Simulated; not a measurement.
# C8H21N3Si at 3 levels of theory: results, times and hardware

C8H21N3Si has 33 atoms, and is taken here with a charge of +1 and with spin multiplicity 2. A run at the PBE0-D4/def2-SVP level (277 basis functions) finished in 61 s, on 4 threads of an Arm Neoverse V1.

Neighbour distances include: Si–N 1.75 Å, Si–C 1.88 Å, C–N 1.45 Å, C–C 1.35 Å. Single points, computed with an electronic-structure code. Settings: def2-SVP (277 functions); unrestricted; no search from other starts. Each run used 4 threads of an Arm Neoverse V1.

| Method | Energy (hartree) | Wall time | Notes |
| --- | --- | --- | --- |
| PBE-D4 | −769.80722 | 14 s | started from an earlier run |
| PBE0-D4 | −769.88852 | 61 s |  |
| r²SCANh-D4 | −770.22910 | 62 s | started from an earlier run |

No ratio to PBE-D4 is drawn for PBE0-D4 or r²SCANh-D4, because of different settings or a start from an earlier run.

The PBE0-D4 run was launched with `dft run in.yaml --threads 4 --pin off --events-out ev --progress --plain --max-ram 6963MiB`.

Times are wall-clock times, each measured once on a host shared with other jobs, which makes it rough. The times of the program are those of a development build of December 2026. The results hold for the settings shown, and need not be converged.
